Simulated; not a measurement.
# What PBE0 and CCSD(T) cost for CH3BCl2Ge

CH3BCl2Ge (SMILES ClB[CH2][Ge][Cl]) has 8 atoms, and is taken here as neutral and with spin multiplicity 1. A run at the CCSD(T)/def2-SVP level (111 basis functions) took 13 s, on 2 threads of an Intel Xeon Platinum 8259CL (Cascade Lake).

Neighbour distances include: Ge–Cl 2.22 Å, Ge–C 2.04 Å, B–Cl 1.77 Å, B–C 1.53 Å. Single points, computed with an electronic-structure code. Each one ran with 2 threads of an Intel Xeon Platinum 8259CL (Cascade Lake).
- PBE0 (def2-TZVPD, 247 functions; also forces): 16 s; energy −3061.64349 hartree, HOMO–LUMO gap 4.16 eV, dipole 2.37 D
- MP2 (def2-TZVPP, 236 functions; 21 frozen orbitals): 9.0 s; energy −3059.66727 hartree, correlation energy −0.87451 hartree
- CCSD(T) (def2-SVP, 111 functions; 21 frozen orbitals): 13 s; energy −3058.90204 hartree, correlation energy −0.75946 hartree

No ratio to PBE0/def2-TZVPD is drawn for MP2/def2-TZVPP or CCSD(T)/def2-SVP, since the runs differ in settings.

The CCSD(T)/def2-SVP run was launched with `dft run input.yaml --threads 2 --pin off --max-ram 4350MiB --events-out events.jsonl --progress --plain --runs-dir runs`.

Times are wall-clock times, each measured once on a host shared with other jobs, which makes it rough. The program was a development build of December 2026, and later builds may differ in speed. Unless noted, its times include a search for a lower state from other starts. The results hold for the settings shown, and need not be converged.
